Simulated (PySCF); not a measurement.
# The cost of calculations on CHNTm

CHNTm has 4 atoms, and is taken here with a charge of +2 and with spin multiplicity 1. A run at the r²SCAN level (64 basis functions) finished in 3.9 s in PySCF, on 2 threads of an AMD EPYC 7R43 (Zen 3), building on an earlier run.

Neighbour distances: Tm–N 2.44 Å, C–N 1.15 Å, C–H 1.09 Å. Single points with forces, computed with PySCF 2.14.0. Settings: Tm lcecp-0-SVP with ECP59, N def2-SVP, C def2-SVP, H def2-SVP (64 functions); density fitting; 13 f electrons in the core, outside the multiplicity; started from an earlier run. Each one ran with 2 threads of an AMD EPYC 7R43 (Zen 3).
- TPSS: 5.1 s; energy −125.27606 hartree, HOMO–LUMO gap 6.61 eV
- r²SCAN: 3.9 s; energy −125.20971 hartree, HOMO–LUMO gap 7.83 eV

No cost ratio is given, because of a start from an earlier run.

The r²SCAN run was launched with `OMP_NUM_THREADS=2 python run.py`.

Times are wall-clock times, each measured once on a host shared with other jobs, which makes it rough. Results belong to these settings; their convergence is not shown here.
